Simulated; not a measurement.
# Ga7AlAs8: results and run times by method

The system is a periodic cell of composition Ga7AlAs8. A relaxation of cell and atoms at the r²SCAN level (16 atoms, 4×4×4 k mesh) needed 3.0 min, on 8 threads of an Intel Xeon Platinum 8559C (Emerald Rapids). Every run below took under five minutes.

Starting cell: 16 atoms, space group P1, edges of 6.925, 6.925 and 7.996 Å, angles of 90°, 106.8° and 99.6°, 22.59 Å³ per atom. Relaxations of cell and atoms, run with an electronic-structure code. Settings: a 4×4×4 k mesh; no spin polarisation.

| Method | Basis | Relaxed volume (Å³/atom) | Gap (eV) | Wall time | Hardware |
| --- | --- | --- | --- | --- | --- |
| PBE | PAW (an earlier set), 420 eV | 23.68 | 0.35 | 1.7 min | 8 threads, Intel Xeon 6975P-C (Granite Rapids) |
| PBEsol | PAW (an earlier set), 420 eV | 22.68 | 0.58 | 61 s | 8 threads, Intel Xeon 6975P-C (Granite Rapids) |
| r²SCAN | PAW (an earlier set), 500 eV | 22.75 | 1.13 | 3.0 min | 8 threads, Intel Xeon Platinum 8559C (Emerald Rapids) |

No ratio to PBE is drawn for r²SCAN, since the runs differ in hardware and settings.

The r²SCAN run was launched with `dft run input.yaml --threads 8 --pin off --max-ram 22528MiB --backend cpu --events-out ev --progress --plain --runs-dir out`.

Times are wall-clock times, each measured once on a host shared with other jobs, which makes it rough. The times of the program are those of a development build of December 2026. Gaps are read on the k mesh, which can miss the band edges. The results hold for the settings shown, and need not be converged.
